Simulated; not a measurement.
# CH2F2S: results and run times by method

CH2F2S (SMILES C=S(F)F) has 6 atoms, and is taken here as neutral and with spin multiplicity 1. A run at the r²SCAN-D4/def2-SVP level (70 basis functions) needed 1.2 s, on 1 thread of an Arm Neoverse V2. Every run below took under ten seconds.

Neighbour distances: S–F 1.74 Å, C–S 1.61 Å, C–H 1.07 Å. Single points, run with an electronic-structure code. Hardware for each run: 1 thread of an Arm Neoverse V2.

| Method | Basis | Energy (hartree) | Wall time | Notes |
| --- | --- | --- | --- | --- |
| r²SCAN-D4 | def2-SVP (70 functions) | −636.64462 | 1.2 s | no search from other starts |
| HF | STO-3G (26 functions) | −627.46395 | 0.18 s |  |

No ratio is drawn from the two times, since the runs differ in settings.

The r²SCAN-D4/def2-SVP run was launched with `dft run input.yaml --threads 1 --pin off --max-ram 2610MiB --events-out events.jsonl --progress --plain --runs-dir runs`.

Each time is the wall time of a single run on a shared host, where other jobs can slow it. The times of the program are those of a development build of December 2026. Unless noted, its times include a search for a lower state from other starts. Results belong to these settings; their convergence is not shown here.
